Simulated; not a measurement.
Cd7Se7 at 2 levels of theory: results, times and hardware

Cd7Se7 has 14 atoms, and is taken here as neutral and with spin multiplicity 3, which need not be its ground state. A run at the PBE0-D4/def2-TZVP level (616 basis functions) needed 45 s, on one NVIDIA H100 GPU and 2 threads of an AMD EPYC 7R13 (Zen 3). Every run below took under a minute.

Neighbour distances: Cd–Cd 3.24 to 3.48 Å, Cd–Se 2.42 to 2.67 Å. Single points, run with an electronic-structure code. Settings: def2-TZVP (616 functions); unrestricted; no search from other starts; density fitting; core potential. Each one ran with one NVIDIA H100 GPU and 2 threads of an AMD EPYC 7R13 (Zen 3).

Method   Energy (hartree)  Wall time  Notes
PBE-D4   −17983.32945      37 s       started from an earlier run
PBE0-D4  −17983.77552      45 s

No ratio is drawn from the two times, since the runs differ in settings. A busy host probably lengthened the run of PBE-D4.

The PBE0-D4 run was launched with:
    dft run in.yaml --threads 2 --pin off --events-out ev --progress --plain --max-ram 32768MiB --backend cuda --devices 0, --max-vram 18GiB

Times are wall-clock times, each measured once on a shared host, where other jobs can slow it. Other jobs may have used the GPU too. The times of the program are those of a development build of December 2026. Results belong to these settings; their convergence is not shown here.
